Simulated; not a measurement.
# GeNH3OF at 2 levels of theory: results, times and hardware

GeNH3OF (SMILES N[OH+][Ge][F]) has 7 atoms, and is taken here with a charge of +1 and with spin multiplicity 1. A run at the r²SCAN-D4/def2-SVP level (89 basis functions) took 1.4 s, on 2 threads of an Intel Xeon Platinum 8259CL (Cascade Lake). Every run below took under ten seconds.

Neighbour distances include: Ge–F 1.74 Å, Ge–O 2.13 Å, N–O 1.44 Å, O–H 0.99 Å. Single points, run with an electronic-structure code. Each run used 2 threads of an Intel Xeon Platinum 8259CL (Cascade Lake).
- r²SCAN-D4 (def2-SVP, 89 functions; no search from other starts): 1.4 s; energy −2307.77504 hartree, HOMO–LUMO gap 2.85 eV
- HF (STO-3G, 36 functions): 0.28 s; energy −2278.90801 hartree

No ratio is drawn from the two times, since the runs differ in settings.

The r²SCAN-D4/def2-SVP run was launched with `dft run input.yaml --threads 2 --pin off --max-ram 4350MiB --events-out events.jsonl --progress --plain --runs-dir runs`.

Times are wall-clock times, each measured once on a shared host, where other jobs can slow it. The program was a development build of December 2026, and later builds may differ in speed. Unless noted, its times include a search for a lower state from other starts. Results belong to these settings; their convergence is not shown here.
